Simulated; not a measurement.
# Timings for YbC: PBE and r²SCAN

The system is a crystal of composition YbC. A run at the r²SCAN level (2 atoms, 12×12×12 k mesh) took 48 s, on 2 threads of an Arm Neoverse V1. Every run below took under a minute.

Cell: 2 atoms, space group F-43m, edges of 3.769 Å, angles of 60°, 18.93 Å³ per atom. Single points with forces, stress and populations, run with an electronic-structure code. Settings: spin-polarised. Each run used 2 threads of an Arm Neoverse V1.
- PBE (plane waves to 420 eV with PAW; 6×6×6 mesh): 3.7 s; no gap, pressure 0.0 GPa, net moment 0.00 μB
- r²SCAN (plane waves to 500 eV with PAW; 12×12×12 mesh): 48 s; no gap, pressure 2.6 GPa, net moment 2.00 μB

No ratio is drawn from the two times, since the runs differ in settings.

The r²SCAN run was launched with `dft run input.yaml --threads 2 --pin off --max-ram 2662MiB --backend cpu --events-out ev --progress --plain --runs-dir out`.

Times are wall-clock times, each measured once on a host shared with other jobs, which makes it rough. The program was a development build of December 2026, and later builds may differ in speed. With spin, its times can include a search for a lower state. Some runs may not have reached the lowest state. The results hold for the settings shown, and need not be converged.
